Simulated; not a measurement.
# How long does CCSD(T) take for CH3GaO?

CH3GaO has 6 atoms, and is taken here with a charge of +1 and with spin multiplicity 2. A run at the CCSD(T)/def2-TZVPP level (152 basis functions) took 2.0 min, on 2 threads of an Arm Neoverse V1. Every run below took under five minutes.

Neighbour distances: Ga–C 2.01 Å, C–O 1.21 Å, Ga–H 1.57 Å, C–H 1.12 Å. Single points, run with an electronic-structure code. Settings: unrestricted. Each one ran with 2 threads of an Arm Neoverse V1.

| Method | Basis | Energy (hartree) | Correlation energy (hartree) | Wall time | Notes |
| --- | --- | --- | --- | --- | --- |
| PBE-D4 | def2-TZVPP (152 functions) | −2039.23603 | – | 3.3 s |  |
| r²SCAN-D4 | def2-TZVPP (152 functions) | −2039.58185 | – | 8.0 s |  |
| B3LYP-D4 | def2-TZVPP (152 functions) | −2039.70898 | – | 4.0 s |  |
| PBE0-D4 | def2-TZVPP (152 functions) | −2039.26782 | – | 3.8 s |  |
| ωB97M-V | def2-TZVPP (152 functions) | −2039.49988 | – | 15 s |  |
| B2PLYP | def2-TZVPP (152 functions) | −2039.19995 | – | 9.0 s | 11 frozen orbitals |
| MP2 | def2-QZVPP (293 functions) | −2038.30636 | −0.83439 | 42 s | 11 frozen orbitals |
| CCSD(T) | def2-TZVPP (152 functions) | −2038.04432 | −0.61887 | 2.0 min | 11 frozen orbitals |

No ratio to PBE-D4/def2-TZVPP is drawn for the higher levels, because of different settings or searches for a lower state.

The CCSD(T)/def2-TZVPP run was launched with `dft run in.yaml --threads 2 --pin off --events-out ev --progress --plain --max-ram 4352MiB`.

Times are wall-clock times, each measured once on a shared host, where other jobs can slow it. The program was a development build of December 2026, and later builds may differ in speed. Unless noted, its times include a search for a lower state from other starts. The results hold for the settings shown, and need not be converged.
